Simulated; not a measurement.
The cost of calculations on InHS2Br2

InHS2Br2 has 6 atoms, and is taken here with a charge of +1 and with spin multiplicity 2. A run at the CCSD(T)/def2-TZVPP level (244 basis functions) needed 18 s, on one NVIDIA H100 GPU and 2 threads of an AMD EPYC 7R13 (Zen 3). Every run below took under five minutes.

Neighbour distances: In–Br 2.45 Å, In–S 2.39 Å, S–S 2.06 Å, S–H 1.35 Å. Single points, run with an electronic-structure code. Settings: unrestricted; core potential.

Method     Basis                       Energy (hartree)  Correlation energy (hartree)  Wall time  Hardware                                            Notes
PBE-D4     def2-TZVPP (244 functions)  −6134.18228       –                             24 s       2 threads, AMD EPYC 7R13 (Zen 3)
r²SCAN-D4  def2-TZVPP (244 functions)  −6135.26929       –                             52 s       2 threads, AMD EPYC 7R13 (Zen 3)
B3LYP-D4   def2-TZVPP (244 functions)  −6135.44065       –                             68 s       2 threads, AMD EPYC 7R13 (Zen 3)
PBE0-D4    def2-TZVPP (244 functions)  −6134.40960       –                             63 s       2 threads, AMD EPYC 7R13 (Zen 3)
ωB97M-V    def2-TZVPP (244 functions)  −6134.88735       –                             1.9 min    2 threads, AMD EPYC 7R13 (Zen 3)
B2PLYP     def2-TZVPP (244 functions)  −6134.03774       –                             66 s       2 threads, AMD EPYC 7R13 (Zen 3)                    32 frozen orbitals
MP2        def2-QZVPP (430 functions)  −6131.66561       −1.98438                      15 s       1 × NVIDIA H100 + 2 threads, AMD EPYC 7R13 (Zen 3)  32 frozen orbitals
CCSD(T)    def2-TZVPP (244 functions)  −6130.77273       −1.21427                      18 s       1 × NVIDIA H100 + 2 threads, AMD EPYC 7R13 (Zen 3)  32 frozen orbitals

No ratio to PBE-D4/def2-TZVPP is drawn for the higher levels, because of different hardware or settings or searches for a lower state.

The CCSD(T)/def2-TZVPP run was launched with:
    dft run in.yaml --threads 2 --pin off --events-out ev --progress --plain --max-ram 32768MiB --backend cuda --devices 0, --max-vram 18GiB

Times are wall-clock times, each measured once on a host shared with other jobs, which makes it rough. Other jobs may have used the GPU too. The program was a development build of December 2026, and later builds may differ in speed. Unless noted, its times include a search for a lower state from other starts. The results hold for the settings shown, and need not be converged.
